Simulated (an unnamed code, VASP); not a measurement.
# How long does HSE06 take for YTlO2?

The system is a crystal of composition YTlO2. A run at the HSE06 level (4 atoms, 4×4×2 k mesh) finished in 36 min in VASP, with 1 MPI rank on an AMD EPYC (Zen 3).

Cell: 4 atoms, space group P4/mmm, edges of 3.592, 3.592 and 4.944 Å, angles of 90°, 15.94 Å³ per atom. Single points with forces, stress and fields on a grid, computed with VASP 6.6.1. Settings: no spin polarisation.

| Method | Basis | k mesh | Gap (eV) | Pressure (GPa) | Wall time | Hardware |
| --- | --- | --- | --- | --- | --- | --- |
| PBE | PAW (O, Tl_d, Y_sv), 600 eV | 6×6×4 | none | 2.4 | 46 s | 1 MPI rank, AMD EPYC (Zen 5) |
| r²SCAN | PAW (O, Tl_d, Y_sv), 660 eV | 6×6×4 | none | 0.0 | 2.4 min | 1 MPI rank, Intel Xeon |
| HSE06 | PAW (O, Tl_d, Y_sv), 520 eV | 4×4×2 | none | 2.7 | 36 min | 1 MPI rank, AMD EPYC (Zen 3) |

No ratio to PBE is drawn for r²SCAN or HSE06, since the runs differ in hardware and settings. The times of r²SCAN and HSE06 include a first step with PBE, which took 37 s and 37 s.

Starting cell: 4 atoms, space group P4/mmm, edges of 3.561, 3.561 and 4.915 Å, angles of 90°, 15.59 Å³ per atom. Relaxation of cell and atoms, run with the unnamed code. Settings: plane waves to 500 eV with PAW; a 6×6×6 k mesh; no spin polarisation; r²SCAN+rVV10. Result: relaxed volume 15.75 Å³/atom, no gap.

Each step of the HSE06 run was launched with `mpirun -np 1 vasp_std > vasp.out`.

Times are wall-clock times, each measured once on a shared host, where other jobs can slow it. The unnamed code was a development build of December 2026. The 4×4×2 mesh is coarse, and a denser one would cost more. The results hold for the settings shown, and need not be converged.
